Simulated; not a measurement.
# What PBE and HSE06 cost for TaMo17S35

The system is a supercell of composition TaMo17S35. A run at the HSE06 level (53 atoms, 1×1×1 shifted k mesh) needed 5.6 min, on 8 threads of an Intel Xeon Platinum 8488C (Sapphire Rapids), building on an earlier run. Every run below took under ten minutes.

Cell: 53 atoms, edges of 9.367, 9.367 and 12.083 Å, angles of 90°, 90° and 120°, 17.32 Å³ per atom. Single points with forces, run with an electronic-structure code. Settings: a 1×1×1 shifted k mesh; spin-polarised; total moment held. Each run used 8 threads of an Intel Xeon Platinum 8488C (Sapphire Rapids).
- LDA (plane waves to 420 eV with PAW (an earlier set)): 18 s; gap 0.08 eV, largest force 0.442 eV/Å, net moment 1.00 μB
- PBE (plane waves to 550 eV with PAW (an earlier set)): 26 s; gap 0.14 eV, largest force 0.008 eV/Å, net moment 1.00 μB
- r²SCAN (plane waves to 500 eV with PAW (an earlier set)): 39 s; gap 0.25 eV, largest force 0.239 eV/Å, net moment 1.00 μB
- HSE06 (plane waves to 420 eV with PAW (an earlier set); started from an earlier run; also populations, field gradients and analysis of states): 5.6 min; largest force 0.629 eV/Å

No ratio to PBE is drawn for r²SCAN or HSE06, since the runs differ in settings. At one k point in this cell, the results of HSE06 may be off.

The HSE06 run was launched with `dft run input.yaml --threads 8 --pin off --max-ram 18841MiB --backend cpu --events-out ev --progress --plain --runs-dir out`.

Times are wall-clock times, each measured once on a host shared with other jobs, which makes it rough. The program was a development build of December 2026, and later builds may differ in speed. With spin, its times can include a search for a lower state. Gaps lie between the cell's highest filled and lowest empty level on the k mesh. The 1×1×1 mesh is coarse, and a denser one would cost more. The results hold for the settings shown, and need not be converged.
